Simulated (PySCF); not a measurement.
C10H8F2O2: results and run times by method

C10H8F2O2 (SMILES COc1c(C(F)F)ccc2occc12) has 22 atoms, and is taken here as neutral and with spin multiplicity 1. A run at the PBE0/def2-SVP level (236 basis functions) needed 28 s in PySCF, on 1 thread of an Arm Neoverse V1.

Neighbour distances: C–F 1.36 Å, C–O 1.35 to 1.41 Å, C–C 1.35 to 1.50 Å, C–H 1.07 to 1.10 Å. Single points, computed with PySCF 2.14.0 (with in-house routines). Settings: density fitting. Each one ran with 1 thread of an Arm Neoverse V1.

Method  Basis                     Energy (hartree)  HOMO–LUMO gap (eV)  Dipole (D)  Wall time
revPBE  6-31G* (212 functions)    −735.74533        3.92                4.11        58 s
PBE0    def2-SVP (236 functions)  −734.65242        5.74                4.56        28 s

No ratio is drawn from the two times, since the runs differ in settings.

Times are wall-clock times, each measured once on a host shared with other jobs, which makes it rough. The results hold for the settings shown, and need not be converged.
